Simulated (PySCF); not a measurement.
# Timings for C5H5Br2Yb: r²SCAN and TPSSh

C5H5Br2Yb has 13 atoms, and is taken here with a charge of −1 and with spin multiplicity 1. A run at the TPSSh level (190 basis functions) needed 54 s in PySCF, on 4 threads of an Intel Xeon at 2.5 GHz (Skylake/Cascade Lake), building on an earlier run.

Neighbour distances: Yb–Br 2.82 Å, Yb–C 2.80 Å, C–C 1.41 to 1.42 Å, C–H 1.09 Å. Single points with forces, computed with PySCF 2.14.0. Settings: Yb lcecp-0-SVP with ECP60, C def2-SVP, H def2-SVP, Br def2-SVP (190 functions); density fitting; 14 f electrons in the core, outside the multiplicity; started from an earlier run. Hardware for each run: 4 threads of an Intel Xeon at 2.5 GHz (Skylake/Cascade Lake).
- r²SCAN: 49 s; energy −5374.23765 hartree, HOMO–LUMO gap 4.51 eV
- TPSSh: 54 s; energy −5374.20812 hartree, HOMO–LUMO gap 4.82 eV

No ratio is drawn from the two times, because of a start from an earlier run.

The TPSSh run was launched with `OMP_NUM_THREADS=4 python run.py`.

Times are wall-clock times, each measured once on a shared host, where other jobs can slow it. Results belong to these settings; their convergence is not shown here.
